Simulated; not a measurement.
# The cost of calculations on CFSi

CFSi has 3 atoms, and is taken here with a charge of +1 and with spin multiplicity 1. A run at the CCSDT(Q)/cc-pVTZ level (94 basis functions) finished in 23 s, on one NVIDIA H100 GPU and 2 threads of an AMD EPYC 7R13 (Zen 3). Every run below took under a minute.

Neighbour distances: Si–F 1.59 Å, Si–C 1.73 Å. Single points, run with an electronic-structure code.

| Method | Basis | Energy (hartree) | Correlation energy (hartree) | Wall time | Hardware | Notes |
| --- | --- | --- | --- | --- | --- | --- |
| BLYP | cc-pVTZ (94 functions) | −426.97025 | – | 9.0 s | 1 thread, AMD EPYC 7R13 (Zen 3) | unrestricted |
| PBE | cc-pVTZ (94 functions) | −426.68287 | – | 9.0 s | 1 thread, AMD EPYC 7R13 (Zen 3) | unrestricted |
| r²SCAN | cc-pVTZ (94 functions) | −426.88198 | – | 12 s | 1 thread, AMD EPYC 7R13 (Zen 3) | unrestricted |
| HF | cc-pVTZ (94 functions) | −425.80511 | – | 9.0 s | 1 thread, AMD EPYC 7R13 (Zen 3) | unrestricted |
| B3LYP | cc-pVTZ (94 functions) | −426.98514 | – | 6.0 s | 1 thread, AMD EPYC 7R13 (Zen 3) | unrestricted |
| PBE0 | cc-pVTZ (94 functions) | −426.69769 | – | 6.0 s | 1 thread, AMD EPYC 7R13 (Zen 3) | unrestricted |
| ωB97M-V | cc-pVTZ (94 functions) | −426.90701 | – | 23 s | 1 thread, AMD EPYC 7R13 (Zen 3) | unrestricted |
| B2PLYP | cc-pVTZ (94 functions) | −426.76543 | – | 11 s | 1 thread, AMD EPYC 7R13 (Zen 3) | 7 frozen orbitals; unrestricted |
| MP2 | cc-pVDZ (46 functions) | −426.07624 | −0.34172 | 3.7 s | 1 thread, Arm Neoverse V2 | 7 frozen orbitals; unrestricted; also forces |
| RPA@PBE | cc-pVTZ (94 functions) | −426.50215 | −0.74050 | 12 s | 1 thread, AMD EPYC 7R13 (Zen 3) | 7 frozen orbitals; unrestricted |
| SC-NEVPT2(6,6) | STO-3G (19 functions) | −420.68960 | – | 1.7 s | 1 thread, Arm Neoverse V2 |  |
| CCSD(T) | cc-pVTZ (94 functions) | −426.26567 | −0.50830 | 11 s | 1 thread, AMD EPYC 7R13 (Zen 3) | 7 frozen orbitals |
| CCSD(T) | def2-QZVPP (184 functions) | −426.31847 | −0.54124 | 57 s | 1 thread, Arm Neoverse V2 | 7 frozen orbitals |
| CCSDT | def2-SVP (46 functions) | −425.88313 | −0.41088 | 9.5 s | 1 thread, Arm Neoverse V2 | 7 frozen orbitals |
| CCSDT(Q) | cc-pVTZ (94 functions) | −426.27371 | −0.51634 | 23 s | 1 × NVIDIA H100 + 2 threads, AMD EPYC 7R13 (Zen 3) | 7 frozen orbitals |

No ratio to PBE/cc-pVTZ is drawn for the higher levels, because of different hardware or settings or searches for a lower state. ⟨S²⟩ of the unrestricted determinant reaches 1.20, against 0.00 for a pure spin state. CCSDT(Q)/cc-pVTZ lies 8.04 millihartree below CCSD(T)/cc-pVTZ.

The CCSDT(Q)/cc-pVTZ run was launched with `dft run in.yaml --threads 2 --pin off --events-out ev --progress --plain --max-ram 24576MiB --backend cuda --devices 0, --max-vram 18GiB`.

Each time is the wall time of a single run on a host shared with other jobs, which makes it rough. Other jobs may have used the GPU too. The times of the program are those of a development build of December 2026. Unless noted, its times include a search for a lower state from other starts. The results hold for the settings shown, and need not be converged.
